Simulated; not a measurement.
# Timings for CoSi6: PBE, CCSD(T) and more

CoSi6 has 7 atoms, and is taken here as neutral and with spin multiplicity 2. A run at the CCSD(T)/def2-SVP level (139 basis functions) needed 99 s, on 4 threads of an Arm Neoverse V1, building on an earlier run. Every run below took under five minutes.

Neighbour distances: Co–Si 2.19 to 2.36 Å, Si–Si 2.25 to 2.73 Å. Single points, run with an electronic-structure code. Settings: unrestricted; no search from other starts; started from an earlier run. Each run used 4 threads of an Arm Neoverse V1.

| Method | Basis | Energy (hartree) | Correlation energy (hartree) | Dipole (D) | Wall time | Notes |
| --- | --- | --- | --- | --- | --- | --- |
| PBE-D4 | def2-TZVP (267 functions) | −3118.70147 | – | 0.73 | 15 s | also forces |
| revPBE-D4 | def2-TZVP (267 functions) | −3119.37079 | – | – | 13 s |  |
| r²SCAN-D4 | def2-TZVP (267 functions) | −3119.58443 | – | – | 73 s |  |
| PBE0-D4 | def2-TZVP (267 functions) | −3118.77858 | – | – | 44 s |  |
| CCSD(T) | def2-SVP (139 functions) | −3115.04693 | −1.06018 | – | 99 s | 35 frozen orbitals |

No ratio to PBE-D4/def2-TZVP is drawn for r²SCAN-D4/def2-TZVP, PBE0-D4/def2-TZVP or CCSD(T)/def2-SVP, since the runs differ in settings. ⟨S²⟩ of the unrestricted determinant reaches 2.00, against 0.75 for a pure spin state. The T1 diagnostic reaches 0.065, so coupled cluster is less dependable here than usual.

The CCSD(T)/def2-SVP run was launched with `dft run in.yaml --threads 4 --pin off --events-out ev --progress --plain --max-ram 4787MiB`.

Times are wall-clock times, each measured once on a shared host, where other jobs can slow it. The times of the program are those of a development build of December 2026. Results belong to these settings; their convergence is not shown here.
